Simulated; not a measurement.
# C4H7NO3Si: results and run times by method

C4H7NO3Si (SMILES N#C[Si]1(O)OCCCO1) has 16 atoms, and is taken here as neutral and with spin multiplicity 1. A run at the CCSD(T)/def2-SVP level (165 basis functions) took 81 s, on 4 threads of an Arm Neoverse V1.

Neighbour distances include: Si–O 1.64 to 1.66 Å, Si–C 1.86 Å, C–O 1.43 Å, C–N 1.17 Å. Single points, computed with an electronic-structure code. Hardware for each run: 4 threads of an Arm Neoverse V1.

| Method | Basis | Energy (hartree) | Correlation energy (hartree) | Wall time | Notes |
| --- | --- | --- | --- | --- | --- |
| MP2 | def2-TZVPP (388 functions) | −725.51874 | −1.65685 | 16 s | 13 frozen orbitals |
| CCSD(T) | def2-SVP (165 functions) | −724.64813 | −1.42335 | 81 s | 13 frozen orbitals |

No cost ratio is given, since the runs differ in settings.

Another geometry was used too. Neighbour distances include: Si–O 1.61 to 1.63 Å, Si–C 1.87 Å, C–O 1.41 Å, C–N 1.14 Å. Single point, computed with an electronic-structure code. Settings: def2-SVP (165 functions); no search from other starts. r²SCAN-D4 took 3.3 s on 4 threads of an Arm Neoverse V1. Result: energy −725.99378 hartree.

The CCSD(T)/def2-SVP run was launched with `dft run input.yaml --threads 4 --pin off --max-ram 7830MiB --events-out events.jsonl --progress --plain --runs-dir runs`.

Each time is the wall time of a single run on a host shared with other jobs, which makes it rough. The times of the program are those of a development build of December 2026. Unless noted, its times include a search for a lower state from other starts. Results belong to these settings; their convergence is not shown here.
